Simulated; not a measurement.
# The cost of calculations on ScSi7O16

The system is a supercell of composition ScSi7O16 with a charge of −1 per cell. A run at the HSE06 level (24 atoms, 1×1×1 shifted k mesh) needed 20 s, on 8 threads of an AMD EPYC 7R43 (Zen 3), building on an earlier run. Every run below took under a minute.

Cell: 24 atoms, edges of 8.726, 8.726 and 7.186 Å, angles of 65.7°, 65.7° and 48.6°, 15.27 Å³ per atom. Single points with forces, run with an electronic-structure code. Settings: a 1×1×1 shifted k mesh; no spin polarisation. Hardware for each run: 8 threads of an AMD EPYC 7R43 (Zen 3).

| Method | Basis | Gap (eV) | Largest force (eV/Å) | Wall time | Notes |
| --- | --- | --- | --- | --- | --- |
| PBE | PAW (an earlier set), 550 eV | 5.75 | 0.015 | 2.7 s |  |
| r²SCAN | PAW (an earlier set), 500 eV | 6.33 | 0.483 | 6.3 s |  |
| HSE06 | PAW (an earlier set), 420 eV | 7.47 | 0.576 | 20 s | started from an earlier run; also populations and analysis of states |

No ratio to PBE is drawn for r²SCAN or HSE06, since the runs differ in settings.

The HSE06 run was launched with `dft run input.yaml --threads 8 --pin off --max-ram 18841MiB --backend cpu --events-out ev --progress --plain --runs-dir out`.

Each time is the wall time of a single run on a shared host, where other jobs can slow it. The times of the program are those of a development build of December 2026. Gaps lie between the cell's highest filled and lowest empty level on the k mesh. The 1×1×1 mesh is coarse, and a denser one would cost more. The results hold for the settings shown, and need not be converged.
